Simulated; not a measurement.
# C2NaS2 at 4 levels of theory: results, times and hardware

C2NaS2 has 5 atoms, and is taken here as neutral and with spin multiplicity 2. A run at the MP2/def2-TZVPP level (178 basis functions) needed 99 s, on 1 thread of an Intel Xeon at 2.5 GHz (Skylake/Cascade Lake).

Neighbour distances: Na–S 2.94 Å, C–S 1.64 Å, Na–C 2.43 Å, C–C 1.26 Å. Single points, run with an electronic-structure code. Settings: unrestricted. Each run used 1 thread of an Intel Xeon at 2.5 GHz (Skylake/Cascade Lake).

| Method | Basis | Energy (hartree) | Correlation energy (hartree) | Dipole (D) | Wall time | Notes |
| --- | --- | --- | --- | --- | --- | --- |
| PBE0 | def2-TZVPD (201 functions) | −1034.45793 | – | 6.67 | 2.7 min | also forces |
| MP2 | def2-TZVPP (178 functions) | −1033.48390 | −0.80160 | – | 99 s | 13 frozen orbitals |
| CCSD(T) | def2-SVP (79 functions) | −1032.81170 | −0.55141 | – | 51 s | 13 frozen orbitals |

No ratio to PBE0/def2-TZVPD is drawn for MP2/def2-TZVPP or CCSD(T)/def2-SVP, since the runs differ in settings.

Another geometry was used too. Neighbour distances: Na–S 2.92 to 2.93 Å, C–S 1.62 Å, Na–C 2.45 Å, C–C 1.24 Å. Single point, run with an electronic-structure code. Settings: def2-SVP (79 functions); unrestricted; no search from other starts. r²SCAN-D4 took 11 s on 1 thread of an Intel Xeon at 2.5 GHz (Skylake/Cascade Lake). Result: energy −1034.39083 hartree.

The MP2/def2-TZVPP run was launched with `dft run input.yaml --threads 1 --pin off --max-ram 2610MiB --events-out events.jsonl --progress --plain --runs-dir runs`.

Each time is the wall time of a single run on a host shared with other jobs, which makes it rough. The program was a development build of December 2026, and later builds may differ in speed. Unless noted, its times include a search for a lower state from other starts. The results hold for the settings shown, and need not be converged.
